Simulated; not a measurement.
# The cost of calculations on CH4F

CH4F (SMILES C.[F-]) has 6 atoms, and is taken here with a charge of −1 and with spin multiplicity 1. A run at the CCSD(T)/def2-TZVPPD level (145 basis functions) finished in 6.5 s, on 2 threads of an Intel Xeon Platinum 8488C (Sapphire Rapids).

Neighbour distances: C–H 1.09 to 1.12 Å. No bond of normal length joins F and CH4, which come within 1.81 Å. Single points, run with an electronic-structure code. Hardware for each run: 2 threads of an Intel Xeon Platinum 8488C (Sapphire Rapids).

| Method | Basis | Energy (hartree) | Correlation energy (hartree) | HOMO–LUMO gap (eV) | Wall time | Notes |
| --- | --- | --- | --- | --- | --- | --- |
| PBE-D4 | def2-TZVPPD (145 functions) | −140.28325 | – | – | 0.60 s |  |
| revPBE-D4 | def2-TZVPPD (145 functions) | −140.40126 | – | – | 0.60 s |  |
| B97M-V | def2-TZVPPD (145 functions) | −140.39588 | – | – | 2.5 s |  |
| r²SCAN-D4 | def2-TZVPPD (145 functions) | −140.36356 | – | – | 1.1 s |  |
| HF | STO-3G (14 functions) | −137.38846 | – | – | 0.05 s |  |
| B3LYP-D4 | def2-TZVPPD (145 functions) | −140.45260 | – | – | 0.80 s |  |
| HSE06-D4 | def2-TZVPPD (145 functions) | −140.27711 | – | – | 1.2 s |  |
| PBE0-D4 | def2-TZVPPD (145 functions) | −140.28455 | – | 5.06 | 0.70 s |  |
| B2PLYP | def2-TZVPPD (145 functions) | −140.34335 | – | – | 1.4 s | 2 frozen orbitals |
| MP2 | def2-QZVPPD (261 functions) | −140.20736 | −0.52531 | – | 6.0 s | 2 frozen orbitals |
| CCSD(T) | def2-TZVPPD (145 functions) | −140.19702 | −0.52054 | – | 6.5 s | 2 frozen orbitals |

On like hardware and at like settings, HSE06-D4/def2-TZVPPD took about 0.49 times as long as B97M-V/def2-TZVPPD, B2PLYP/def2-TZVPPD about 0.53 times and CCSD(T)/def2-TZVPPD about 2.6 times. A ratio under one can come from fewer iterations or a quieter host. No ratio to B97M-V/def2-TZVPPD is drawn for B3LYP-D4/def2-TZVPPD, PBE0-D4/def2-TZVPPD or MP2/def2-QZVPPD, because of different settings or a very short run.

The CCSD(T)/def2-TZVPPD run was launched with `dft run in.yaml --threads 2 --pin off --events-out ev --progress --plain --max-ram 5222MiB`.

Each time is the wall time of a single run on a shared host, where other jobs can slow it. The program was a development build of December 2026, and later builds may differ in speed. Unless noted, its times include a search for a lower state from other starts. Results belong to these settings; their convergence is not shown here.
